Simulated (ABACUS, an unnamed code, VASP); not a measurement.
# What PBE and B3LYP cost for Ti

The system is a crystal of composition Ti. A relaxation of cell and atoms at the B3LYP level (1 atom, 6×6×6 k mesh) needed 36 s in the unnamed code, on 2 threads of an Intel Xeon at 2.7 GHz.

Starting cell: 1 atom, space group Im-3m, edges of 2.842 Å, angles of 109.5°, 17.68 Å³ per atom. Relaxations of cell and atoms, run with the unnamed code. Settings: no spin polarisation.

| Method | Basis | k mesh | Relaxed volume (Å³/atom) | Gap (eV) | Wall time | Hardware | Notes |
| --- | --- | --- | --- | --- | --- | --- | --- |
| PBE-D3(BJ) | PAW, 420 eV | 8×8×8 | 16.32 | none | 0.70 s | 4 threads, Intel Xeon 6975P-C (Granite Rapids) |  |
| r²SCAN | PAW, 500 eV | 11×11×11 | 17.22 | none | 5.4 s | 2 threads, Intel Xeon Platinum 8259CL (Cascade Lake) |  |
| HF | PAW, 420 eV | 6×6×6 | 18.41 | none | 42 s | 2 threads, Arm Neoverse V1 | also fields on a grid |
| B3LYP | PAW, 420 eV | 6×6×6 | 17.37 | none | 36 s | 2 threads, Intel Xeon at 2.7 GHz |  |
| HSE06 | PAW, 420 eV | 6×6×6 | 17.35 | none | 49 s | 2 threads, Intel Xeon at 2.7 GHz |  |
| PBE0 | PAW, 420 eV | 6×6×6 | 17.32 | none | 54 s | 2 threads, Intel Xeon at 2.7 GHz |  |

No ratio to PBE-D3(BJ) is drawn for the higher levels, since the runs differ in hardware and settings.

The cell is the same as at the start above. Single points, computed with VASP 6.6.1. Settings: plane waves to 520 eV with PAW (Ti_sv); no spin polarisation.

| Method | k mesh | Gap (eV) | Pressure (GPa) | Hardware | Notes |
| --- | --- | --- | --- | --- | --- |
| LDA | 17×17×17 | none | −10.7 | 1 MPI rank, Intel Xeon Platinum 8488C (Sapphire Rapids) | also field gradients |
| r²SCAN | 17×17×17 | none | −2.3 | 1 MPI rank, Intel Xeon Platinum 8488C (Sapphire Rapids) | also field gradients |
| HF | 6×6×6 | none | 4.9 | 1 MPI rank, Intel Xeon Platinum 8488C (Sapphire Rapids) | also fields on a grid |
| PBE0 | 6×6×6 | none | −3.1 | 1 MPI rank, AMD EPYC 7R43 (Zen 3) |  |

The cell is the same as above. Single points with forces and stress, run with the unnamed code. Settings: plane waves to 420 eV with PAW; no spin polarisation.

| Method | k mesh | Gap (eV) | Pressure (GPa) | Wall time | Hardware |
| --- | --- | --- | --- | --- | --- |
| PBE | 11×11×11 | none | −2.9 | 0.48 s | 2 threads, Intel Xeon at 2.7 GHz |
| PBE0 | 8×8×8 | none | −3.7 | 35 s | 1 × NVIDIA H100 + 2 threads, AMD EPYC 7R13 (Zen 3) |

No ratio is drawn from the two times, since the runs differ in hardware and settings.

The cell is the same as above. Single points with stress, run with ABACUS 3.10.1. Settings: no spin polarisation.

| Method | Basis | k mesh | Gap (eV) | Pressure (GPa) | Hardware |
| --- | --- | --- | --- | --- | --- |
| PBEsol | SSSP 1.3 efficiency PBE, 748 eV | 9×9×9 | none | −6.5 | 4 MPI ranks, Intel Xeon Platinum 8488C (Sapphire Rapids) |
| r²SCAN | SG15 ONCV 1.2 PBE, 1320 eV | 7×7×7 | none | −2.7 | 4 MPI ranks, AMD EPYC 7R43 (Zen 3) |

The B3LYP run was launched with `dft run input.yaml --threads 2 --pin off --max-ram 5632MiB --backend cpu --events-out ev --progress --plain --runs-dir out`.

Times are wall-clock times, each measured once on a shared host, where other jobs can slow it. Other jobs may have used the GPU too. The times of the unnamed code are those of a development build of December 2026. The 6×6×6 mesh is coarse, and a denser one would cost more. The results hold for the settings shown, and need not be converged.
